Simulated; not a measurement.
# Timings for C2H7InN: PBE, CCSD(T) and more

C2H7InN (SMILES C[CH2][In][NH2]) has 11 atoms, and is taken here as neutral and with spin multiplicity 2. A run at the CCSD(T)/def2-TZVPP level (241 basis functions) took 8.5 s, on one NVIDIA H100 GPU and 2 threads of an AMD EPYC 7R13 (Zen 3). Every run below took under a minute.

Neighbour distances include: In–N 2.05 Å, In–C 2.23 Å, C–C 1.52 Å, N–H 1.01 Å. Single points, computed with an electronic-structure code. Settings: unrestricted; core potential.

| Method | Basis | Energy (hartree) | Correlation energy (hartree) | Dipole (D) | Wall time | Hardware | Notes |
| --- | --- | --- | --- | --- | --- | --- | --- |
| PBE-D4 | def2-TZVPP (241 functions) | −325.17050 | – | 0.89 | 7.0 s | 2 threads, AMD EPYC 7R13 (Zen 3) | also forces |
| r²SCAN-D4 | def2-TZVPP (241 functions) | −325.33462 | – | 0.87 | 11 s | 2 threads, AMD EPYC 7R13 (Zen 3) | also forces |
| B3LYP-D4 | def2-TZVPP (241 functions) | −325.43216 | – | 0.88 | 10 s | 2 threads, AMD EPYC 7R13 (Zen 3) | also forces |
| PBE0-D4 | def2-TZVPP (241 functions) | −325.18377 | – | – | 8.5 s | 2 threads, AMD EPYC 7R13 (Zen 3) |  |
| ωB97M-V | def2-TZVPP (241 functions) | −325.21281 | – | 0.78 | 24 s | 2 threads, AMD EPYC 7R13 (Zen 3) | also forces |
| B2PLYP | def2-TZVPP (241 functions) | −325.00598 | – | – | 15 s | 2 threads, AMD EPYC 7R13 (Zen 3) | 7 frozen orbitals |
| MP2 | def2-QZVPP (463 functions) | −324.58376 | −1.07327 | – | 3.6 s | 1 × NVIDIA H100 + 2 threads, AMD EPYC 7R13 (Zen 3) | 7 frozen orbitals |
| CCSD(T) | def2-TZVPP (241 functions) | −324.40954 | −0.90726 | – | 8.5 s | 1 × NVIDIA H100 + 2 threads, AMD EPYC 7R13 (Zen 3) | 7 frozen orbitals |

No ratio to PBE-D4/def2-TZVPP is drawn for the higher levels, because of different hardware or settings or searches for a lower state.

Neighbour distances at the start include: In–N 2.11 Å, In–C 2.29 Å, C–C 1.52 Å, N–H 1.03 Å. Geometry optimisation, computed with an electronic-structure code. Settings: def2-TZVP (185 functions); unrestricted; core potential. PBE0-D4 took 17 s on one NVIDIA H100 GPU and 2 threads of an AMD EPYC 7R13 (Zen 3). Result: energy −325.18034 hartree, dipole 0.85 D.

The CCSD(T)/def2-TZVPP run was launched with `dft run in.yaml --threads 2 --pin off --events-out ev --progress --plain --max-ram 31744MiB --backend cuda --devices 0, --max-vram 18GiB`.

Each time is the wall time of a single run on a host shared with other jobs, which makes it rough. Other jobs may have used the GPU too. The program was a development build of December 2026, and later builds may differ in speed. Unless noted, its times include a search for a lower state from other starts. The results hold for the settings shown, and need not be converged.
